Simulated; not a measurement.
# How long does r²SCAN take for CuBN2H?

CuBN2H (SMILES [NH]B=[N][Cu]) has 5 atoms, and is taken here as neutral and with spin multiplicity 2. A run at the r²SCAN-D4/def2-SVP level (78 basis functions) took 6.3 s, on 1 thread of an Arm Neoverse V1. Every run below took under a minute.

Neighbour distances: Cu–N 1.73 Å, B–N 1.30 to 1.31 Å, N–H 0.99 Å. Single points, run with an electronic-structure code. Settings: unrestricted. Each run used 1 thread of an Arm Neoverse V1.

| Method | Basis | Energy (hartree) | Wall time | Notes |
| --- | --- | --- | --- | --- |
| r²SCAN-D4 | def2-SVP (78 functions) | −1775.00430 | 6.3 s | no search from other starts |
| HF | STO-3G (34 functions) | −1752.98018 | 12 s |  |

No ratio is drawn from the two times, since the runs differ in settings. ⟨S²⟩ of the unrestricted determinant reaches 1.93, against 0.75 for a pure spin state.

The r²SCAN-D4/def2-SVP run was launched with `dft run input.yaml --threads 1 --pin off --max-ram 2610MiB --events-out events.jsonl --progress --plain --runs-dir runs`.

Times are wall-clock times, each measured once on a host shared with other jobs, which makes it rough. The program was a development build of December 2026, and later builds may differ in speed. Unless noted, its times include a search for a lower state from other starts. The results hold for the settings shown, and need not be converged.
